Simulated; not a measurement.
# How long does HSE06 take for In2AlAs3?

The system is a crystal of composition In2AlAs3. A run at the HSE06 level (6 atoms, 4×4×4 k mesh) needed 3.6 min, on 4 threads of an Arm Neoverse V1. Every run below took under five minutes.

Cell: 6 atoms, space group Imm2, edges of 7.295 Å, angles of 146.4°, 60° and 131.8°, 26.43 Å³ per atom. Single points with forces, stress and bands on a path, run with an electronic-structure code. Settings: no spin polarisation. Each run used 4 threads of an Arm Neoverse V1.

| Method | Basis | k mesh | Gap (eV) | Pressure (GPa) | Largest force (eV/Å) | Wall time | Notes |
| --- | --- | --- | --- | --- | --- | --- | --- |
| PBE | PAW, 420 eV | 8×8×8 | 0.33 | 2.0 | 0.056 | 29 s |  |
| r²SCAN | PAW, 500 eV | 8×8×8 | 0.81 | 0.0 | 0.002 | 49 s | also fields on a grid |
| HSE06 | PAW, 420 eV | 4×4×4 | 1.10 | 0.0 | 0.030 | 3.6 min | also fields on a grid |
| PBE0 | PAW, 420 eV | 4×4×4 | 1.69 | −0.1 | 0.039 | 3.7 min |  |

No ratio to PBE is drawn for r²SCAN, HSE06 or PBE0, since the runs differ in settings.

Starting cell: 6 atoms, space group Imm2, edges of 7.376 Å, angles of 146.5°, 60° and 131.7°, 27.32 Å³ per atom. Relaxation of cell and atoms, run with an electronic-structure code. Further output: fields on a grid. Settings: plane waves to 500 eV with PAW; a 6×6×6 k mesh; no spin polarisation. r²SCAN took 86 s on 4 threads of an Arm Neoverse V1. Result: relaxed volume 26.43 Å³/atom, gap 0.81 eV.

The HSE06 run was launched with `dft run input.yaml --threads 4 --pin off --max-ram 6451MiB --backend cpu --events-out ev --progress --plain --runs-dir out`.

Times are wall-clock times, each measured once on a shared host, where other jobs can slow it. The times of the program are those of a development build of December 2026. Gaps are read on the k mesh, which can miss the band edges. Results belong to these settings; their convergence is not shown here.
